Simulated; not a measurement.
# Timings for C3H4F2O3: r²SCAN, CCSD(T) and more

C3H4F2O3 (SMILES COC(F)(F)C(=O)O) has 12 atoms, and is taken here as neutral and with spin multiplicity 1. A run at the CCSD(T)/def2-SVP level (132 basis functions) finished in 29 s, on 4 threads of an Arm Neoverse V1.

Neighbour distances include: C–F 1.37 Å, C–O 1.20 to 1.43 Å, C–C 1.54 Å, O–H 0.97 Å. Single points, computed with an electronic-structure code. Each run used 4 threads of an Arm Neoverse V1.
- MP2 (def2-TZVPP, 304 functions; 8 frozen orbitals): 6.6 s; energy −541.31510 hartree, correlation energy −1.67668 hartree
- CCSD(T) (def2-SVP, 132 functions; 8 frozen orbitals): 29 s; energy −540.36174 hartree, correlation energy −1.37890 hartree

No cost ratio is given, since the runs differ in settings.

Another geometry was used too. Neighbour distances include: C–F 1.37 Å, C–O 1.19 to 1.43 Å, C–C 1.55 Å, O–H 0.97 Å. Single point, computed with an electronic-structure code. Settings: def2-SVP (132 functions); no search from other starts. r²SCAN-D4 took 1.6 s on 4 threads of an Arm Neoverse V1. Result: energy −541.42246 hartree.

The CCSD(T)/def2-SVP run was launched with `dft run input.yaml --threads 4 --pin off --max-ram 7830MiB --events-out events.jsonl --progress --plain --runs-dir runs`.

Each time is the wall time of a single run on a host shared with other jobs, which makes it rough. The program was a development build of December 2026, and later builds may differ in speed. Unless noted, its times include a search for a lower state from other starts. The results hold for the settings shown, and need not be converged.
